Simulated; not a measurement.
# Timings for B2GeH4Cl2: HF and r²SCAN

B2GeH4Cl2 has 9 atoms, and is taken here as neutral and with spin multiplicity 1. A run at the r²SCAN-D4/def2-SVP level (116 basis functions) needed 2.3 s, on 2 threads of an Intel Xeon Platinum 8488C (Sapphire Rapids). Every run below took under ten seconds.

Neighbour distances: Ge–Cl 2.17 to 2.29 Å, B–Cl 1.95 Å, B–B 1.67 Å, B–H 1.17 to 1.20 Å. Single points, run with an electronic-structure code. Each run used 2 threads of an Intel Xeon Platinum 8488C (Sapphire Rapids).

| Method | Basis | Energy (hartree) | HOMO–LUMO gap (eV) | Wall time | Notes |
| --- | --- | --- | --- | --- | --- |
| r²SCAN-D4 | def2-SVP (116 functions) | −3048.84137 | 3.32 | 2.3 s | no search from other starts |
| HF | STO-3G (50 functions) | −3011.99656 | – | 0.34 s |  |

No cost ratio is given, since the runs differ in settings.

The r²SCAN-D4/def2-SVP run was launched with `dft run input.yaml --threads 2 --pin off --max-ram 4350MiB --events-out events.jsonl --progress --plain --runs-dir runs`.

Times are wall-clock times, each measured once on a host shared with other jobs, which makes it rough. The times of the program are those of a development build of December 2026. Unless noted, its times include a search for a lower state from other starts. Results belong to these settings; their convergence is not shown here.
